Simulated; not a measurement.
# How long does r²SCAN take for BeGaN?

The system is a crystal of composition BeGaN. A run at the r²SCAN level (6 atoms, 12×12×4 k mesh) needed 31 s, on 1 thread of an Arm Neoverse N1. Every run below took under five minutes.

Starting cell: 6 atoms, space group P-3m1, edges of 2.934, 2.934 and 9.388 Å, angles of 90°, 90° and 120°, 11.66 Å³ per atom. Relaxation of cell and atoms, computed with an electronic-structure code. Settings: plane waves to 420 eV with PAW; a 12×12×4 k mesh; no spin polarisation. PBE took 1.8 min on 1 thread of an Arm Neoverse N1. Result: relaxed volume 11.88 Å³/atom, gap 0.16 eV.

Another cell: 6 atoms, space group P-3m1, edges of 2.937, 2.937 and 9.543 Å, angles of 90°, 90° and 120°, 11.88 Å³ per atom. Single point with forces and stress, run with an electronic-structure code. Settings: plane waves to 500 eV with PAW; a 12×12×4 k mesh; no spin polarisation. r²SCAN took 31 s on 1 thread of an Arm Neoverse N1. Result: gap 0.09 eV, pressure −3.2 GPa, largest force 0.229 eV/Å.

The r²SCAN run was launched with `dft run input.yaml --threads 1 --pin off --max-ram 2560MiB --backend cpu --events-out ev --progress --plain --runs-dir out`.

Each time is the wall time of a single run on a shared host, where other jobs can slow it. The times of the program are those of a development build of December 2026. Gaps are read on the k mesh, which can miss the band edges. The results hold for the settings shown, and need not be converged.
